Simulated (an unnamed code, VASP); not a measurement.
Cs2Ca2Y3N2: results and run times by method

The system is a crystal of composition Cs2Ca2Y3N2. A run at the r²SCAN level (9 atoms, 6×6×4 k mesh) took 73 s in the unnamed code, on 1 thread of an Intel Xeon at 2.7 GHz.

Starting cell: 9 atoms, space group P6mm, edges of 7.231, 7.231 and 8.068 Å, angles of 90°, 90° and 120°, 40.60 Å³ per atom. Relaxation of cell and atoms, computed with VASP 6.6.1. Settings: plane waves to 600 eV with PAW (Ca_sv, Cs_sv, N, Y_sv); a 6×6×4 k mesh; no spin polarisation; PBE. Result: relaxed volume 40.39 Å³/atom, no gap.

Another cell: 9 atoms, space group P6mm, edges of 7.231, 7.231 and 8.039 Å, angles of 90°, 90° and 120°, 40.44 Å³ per atom. Single point with forces and stress, run with the unnamed code. Settings: plane waves to 500 eV with PAW; a 6×6×4 k mesh; no spin polarisation. r²SCAN took 73 s on 1 thread of an Intel Xeon at 2.7 GHz. Result: no gap, pressure 0.0 GPa, largest force 0.045 eV/Å.

The r²SCAN run was launched with:
    dft run input.yaml --threads 1 --pin off --max-ram 2560MiB --backend cpu --events-out ev --progress --plain --runs-dir out

Times are wall-clock times, each measured once on a host shared with other jobs, which makes it rough. The times of the unnamed code are those of a development build of December 2026. The results hold for the settings shown, and need not be converged.
